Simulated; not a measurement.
# The cost of calculations on C2H2F2

C2H2F2 (SMILES F[C]CF) has 6 atoms, and is taken here as neutral and with spin multiplicity 1. A run at the r²SCAN-D4/def2-SVP level (66 basis functions) finished in 0.88 s, on 2 threads of an Arm Neoverse V1.

Neighbour distances: C–F 1.31 to 1.37 Å, C–C 1.47 Å, C–H 1.10 Å. Single points, run with an electronic-structure code. Each run used 2 threads of an Arm Neoverse V1.

| Method | Basis | Energy (hartree) | Wall time | Notes |
| --- | --- | --- | --- | --- |
| r²SCAN-D4 | def2-SVP (66 functions) | −276.61443 | 0.88 s | no search from other starts |
| HF | STO-3G (22 functions) | −271.91473 | 0.08 s |  |

No ratio is drawn from the two times, since the runs differ in settings.

The r²SCAN-D4/def2-SVP run was launched with `dft run input.yaml --threads 2 --pin off --max-ram 4350MiB --events-out events.jsonl --progress --plain --runs-dir runs`.

Times are wall-clock times, each measured once on a shared host, where other jobs can slow it. The times of the program are those of a development build of December 2026. Unless noted, its times include a search for a lower state from other starts. The results hold for the settings shown, and need not be converged.
